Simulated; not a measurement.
C4H8Se2: results and run times by method

C4H8Se2 (SMILES CCC1C[Se][Se]1) has 14 atoms, and is taken here as neutral and with spin multiplicity 1. A run at the r²SCAN-D4/def2-SVP level (160 basis functions) finished in 2.9 s, on 4 threads of an Arm Neoverse V1. Every run below took under ten seconds.

Neighbour distances: Se–Se 2.36 Å, C–Se 1.98 to 2.01 Å, C–C 1.52 to 1.53 Å, C–H 1.09 Å. Single points, run with an electronic-structure code. Each run used 4 threads of an Arm Neoverse V1.

Method     Basis                     Energy (hartree)  Wall time  Notes
r²SCAN-D4  def2-SVP (160 functions)  −4959.53478       2.9 s      no search from other starts
HF         STO-3G (64 functions)     −4901.42652       0.38 s

No cost ratio is given, since the runs differ in settings.

The r²SCAN-D4/def2-SVP run was launched with:
    dft run input.yaml --threads 4 --pin off --max-ram 7830MiB --events-out events.jsonl --progress --plain --runs-dir runs

Times are wall-clock times, each measured once on a host shared with other jobs, which makes it rough. The times of the program are those of a development build of December 2026. Unless noted, its times include a search for a lower state from other starts. Results belong to these settings; their convergence is not shown here.
